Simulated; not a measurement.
Mo3S7 at 5 levels of theory: results, times and hardware

Mo3S7 has 10 atoms, and is taken here with a charge of −1 and with spin multiplicity 2. A run at the MP2/def2-SVPD level (291 basis functions) needed 53 s, on 6 threads of an Intel Xeon at 2.7 GHz, building on an earlier run. Every run below took under a minute.

Neighbour distances: Mo–Mo 2.56 to 2.62 Å, Mo–S 2.13 to 2.55 Å, S–S 2.16 Å. Single points, computed with an electronic-structure code. Settings: unrestricted; core potential; started from an earlier run. Hardware for each run: 6 threads of an Intel Xeon at 2.7 GHz.

Method     Basis                      Energy (hartree)  Correlation energy (hartree)  Wall time  Notes
LDA        def2-SVP (219 functions)   −2981.79092       –                             4.3 s      no search from other starts
PBE-D4     def2-SVP (219 functions)   −2990.58680       –                             40 s
r²SCAN-D4  def2-SVP (219 functions)   −2991.57574       –                             22 s       no search from other starts
PBE0-D4    def2-SVP (219 functions)   −2990.60494       –                             18 s       no search from other starts
MP2        def2-SVPD (291 functions)  −2986.86356       −2.15594                      53 s       35 frozen orbitals; no search from other starts

No ratio to PBE-D4/def2-SVP is drawn for r²SCAN-D4/def2-SVP, PBE0-D4/def2-SVP or MP2/def2-SVPD, since the runs differ in settings. ⟨S²⟩ of the unrestricted determinant reaches 3.87, against 0.75 for a pure spin state.

The MP2/def2-SVPD run was launched with:
    dft run in.yaml --threads 6 --pin off --events-out ev --progress --plain --max-ram 7833MiB

Times are wall-clock times, each measured once on a host shared with other jobs, which makes it rough. The program was a development build of December 2026, and later builds may differ in speed. Unless noted, its times include a search for a lower state from other starts. The results hold for the settings shown, and need not be converged.
